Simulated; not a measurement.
# The cost of calculations on Al2H3OCl

Al2H3OCl has 7 atoms, and is taken here as neutral and with spin multiplicity 1. A run at the CCSD(T)/def2-TZVPP level (199 basis functions) took 38 s, on 2 threads of an Arm Neoverse V2.

Neighbour distances: Al–O 1.69 Å, Cl–H 1.30 Å, Al–H 1.58 Å. No bond of normal length joins Al2H2O and HCl, which come within 2.61 Å. Single points, computed with an electronic-structure code. Settings: def2-TZVPP (199 functions). Each one ran with 2 threads of an Arm Neoverse V2.

| Method | Energy (hartree) | Correlation energy (hartree) | HOMO–LUMO gap (eV) | Wall time | Notes |
| --- | --- | --- | --- | --- | --- |
| PBE-D4 | −1021.69624 | – | – | 1.7 s |  |
| r²SCAN-D4 | −1022.11243 | – | – | 3.5 s |  |
| B3LYP-D4 | −1022.31805 | – | – | 2.2 s |  |
| PBE0-D4 | −1021.77650 | – | 5.61 | 2.5 s |  |
| ωB97M-V | −1022.16190 | – | – | 8.5 s |  |
| CCSD(T) | −1020.75274 | −0.64431 | – | 38 s | 16 frozen orbitals |

On like hardware and at like settings, r²SCAN-D4 took about 2.0 times as long as PBE-D4, ωB97M-V about 5.0 times and CCSD(T) about 22 times.

The CCSD(T) run was launched with `dft run in.yaml --threads 2 --pin off --events-out ev --progress --plain --max-ram 4352MiB`.

Times are wall-clock times, each measured once on a shared host, where other jobs can slow it. The program was a development build of December 2026, and later builds may differ in speed. Unless noted, its times include a search for a lower state from other starts. The results hold for the settings shown, and need not be converged.
